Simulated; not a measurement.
# Timings for PdNiGe6: PBE and r²SCAN

The system is a crystal of composition PdNiGe6. A run at the r²SCAN level (8 atoms, 6×6×6 k mesh) took 43 s, on 1 thread of an Intel Xeon at 2.7 GHz. Every run below took under a minute.

Cell: 8 atoms, space group R-3m, edges of 5.379 Å, angles of 95.5°, 19.16 Å³ per atom. Single points with forces and stress, computed with an electronic-structure code. Settings: a 6×6×6 k mesh; no spin polarisation. Each one ran with 1 thread of an Intel Xeon at 2.7 GHz.
- PBE (plane waves to 420 eV with PAW): 19 s; no gap, pressure 0.0 GPa, largest force 0.014 eV/Å
- r²SCAN (plane waves to 500 eV with PAW): 43 s; no gap, pressure −2.8 GPa, largest force 0.309 eV/Å

No cost ratio is given, since the runs differ in settings.

The r²SCAN run was launched with `dft run input.yaml --threads 1 --pin off --max-ram 2560MiB --backend cpu --events-out ev --progress --plain --runs-dir out`.

Each time is the wall time of a single run on a host shared with other jobs, which makes it rough. The times of the program are those of a development build of December 2026. Results belong to these settings; their convergence is not shown here.
